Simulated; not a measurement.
# The cost of calculations on HfCl3

The system is a crystal of composition HfCl3. A run at the r²SCAN level (8 atoms, 6×6×10 k mesh) took 61 s, on 1 thread of an Intel Xeon Platinum 8488C (Sapphire Rapids). Every run below took under ten minutes.

Starting cell: 8 atoms, space group P6_3/mmc, edges of 9.487, 9.487 and 3.275 Å, angles of 90°, 90° and 120°, 31.91 Å³ per atom. Relaxation of cell and atoms, computed with an electronic-structure code. Settings: plane waves to 420 eV with PAW; a 6×6×10 k mesh; no spin polarisation. PBE took 6.9 min on 1 thread of an Intel Xeon Platinum 8488C (Sapphire Rapids). Result: relaxed volume 39.24 Å³/atom, no gap.

Another cell: 8 atoms, space group P6_3/mmc, edges of 10.602, 10.602 and 3.225 Å, angles of 90°, 90° and 120°, 39.24 Å³ per atom. Single point with forces and stress, computed with an electronic-structure code. Settings: plane waves to 500 eV with PAW; a 6×6×10 k mesh; no spin polarisation. r²SCAN took 61 s on 1 thread of an Intel Xeon Platinum 8488C (Sapphire Rapids). Result: no gap, pressure −0.7 GPa, largest force 0.091 eV/Å.

The r²SCAN run was launched with `dft run input.yaml --threads 1 --pin off --max-ram 2560MiB --backend cpu --events-out ev --progress --plain --runs-dir out`.

Times are wall-clock times, each measured once on a shared host, where other jobs can slow it. The times of the program are those of a development build of December 2026. The results hold for the settings shown, and need not be converged.
